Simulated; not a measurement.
# C2H3AlBF at 2 levels of theory: results, times and hardware

C2H3AlBF has 8 atoms, and is taken here as neutral and with spin multiplicity 1. A run at the r²SCAN-D4/def2-SVP level (89 basis functions) took 5.1 s, on 1 thread of an Intel Xeon at 2.5 GHz (Skylake/Cascade Lake). Every run below took under ten seconds.

Neighbour distances include: Al–F 1.66 Å, Al–B 1.99 Å, C–C 1.31 Å, B–C 1.41 Å. Single points, run with an electronic-structure code. Each one ran with 1 thread of an Intel Xeon at 2.5 GHz (Skylake/Cascade Lake).
- r²SCAN-D4 (def2-SVP, 89 functions; no search from other starts): 5.1 s; energy −444.74885 hartree
- HF (STO-3G, 32 functions): 0.89 s; energy −437.87269 hartree

No ratio is drawn from the two times, since the runs differ in settings.

The r²SCAN-D4/def2-SVP run was launched with `dft run input.yaml --threads 1 --pin off --max-ram 2610MiB --events-out events.jsonl --progress --plain --runs-dir runs`.

Times are wall-clock times, each measured once on a host shared with other jobs, which makes it rough. The program was a development build of December 2026, and later builds may differ in speed. Unless noted, its times include a search for a lower state from other starts. Results belong to these settings; their convergence is not shown here.
